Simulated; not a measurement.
# The cost of calculations on CAlSi

CAlSi has 3 atoms, and is taken here with a charge of +1 and with spin multiplicity 3, which need not be its ground state. A run at the CCSDT(Q)/cc-pVTZ level (98 basis functions) needed 28 s, on one NVIDIA H100 GPU and 2 threads of an AMD EPYC 7R13 (Zen 3). Every run below took under a minute.

Neighbour distances: Si–C 1.75 Å, Al–C 1.86 Å. Single points, computed with an electronic-structure code. Settings: cc-pVTZ (98 functions); unrestricted.

| Method | Energy (hartree) | Correlation energy (hartree) | Wall time | Hardware | Notes |
| --- | --- | --- | --- | --- | --- |
| PBE | −569.29166 | – | 3.8 s | 1 × NVIDIA H100 + 2 threads, AMD EPYC 7R13 (Zen 3) |  |
| revPBE | −569.50718 | – | 11 s | 1 × NVIDIA H100 + 2 threads, AMD EPYC 7R13 (Zen 3) |  |
| r²SCAN | −569.54400 | – | 3.6 s | 1 × NVIDIA H100 + 2 threads, AMD EPYC 7R13 (Zen 3) | also forces |
| HF | −568.37497 | – | 12 s | 1 thread, AMD EPYC 7R13 (Zen 3) |  |
| B3LYP | −569.66344 | – | 2.6 s | 1 × NVIDIA H100 + 2 threads, AMD EPYC 7R13 (Zen 3) |  |
| PBE0 | −569.33615 | – | 2.6 s | 1 × NVIDIA H100 + 2 threads, AMD EPYC 7R13 (Zen 3) | also forces |
| ωB97M-V | −569.58307 | – | 3.7 s | 1 × NVIDIA H100 + 2 threads, AMD EPYC 7R13 (Zen 3) | also forces |
| B2PLYP | −569.35829 | – | 13 s | 1 × NVIDIA H100 + 2 threads, AMD EPYC 7R13 (Zen 3) | 11 frozen orbitals |
| RPA@PBE | −568.79995 | −0.46162 | 6.0 s | 1 × NVIDIA H100 + 2 threads, AMD EPYC 7R13 (Zen 3) | 11 frozen orbitals |
| CCSD(T) | −568.65209 | −0.27710 | 9.0 s | 1 × NVIDIA H100 + 2 threads, AMD EPYC 7R13 (Zen 3) | 11 frozen orbitals; also forces |
| CCSDT(Q) | −568.65551 | −0.28052 | 28 s | 1 × NVIDIA H100 + 2 threads, AMD EPYC 7R13 (Zen 3) | 11 frozen orbitals |

No ratio to PBE is drawn for the higher levels, because of different settings or searches for a lower state. CCSDT(Q) lies 3.42 millihartree below CCSD(T).

The CCSDT(Q) run was launched with `dft run in.yaml --threads 2 --pin off --events-out ev --progress --plain --max-ram 16896MiB --backend cuda --devices 0, --max-vram 18GiB`.

Each time is the wall time of a single run on a host shared with other jobs, which makes it rough. Other jobs may have used the GPU too. The times of the program are those of a development build of December 2026. Unless noted, its times include a search for a lower state from other starts. Results belong to these settings; their convergence is not shown here.
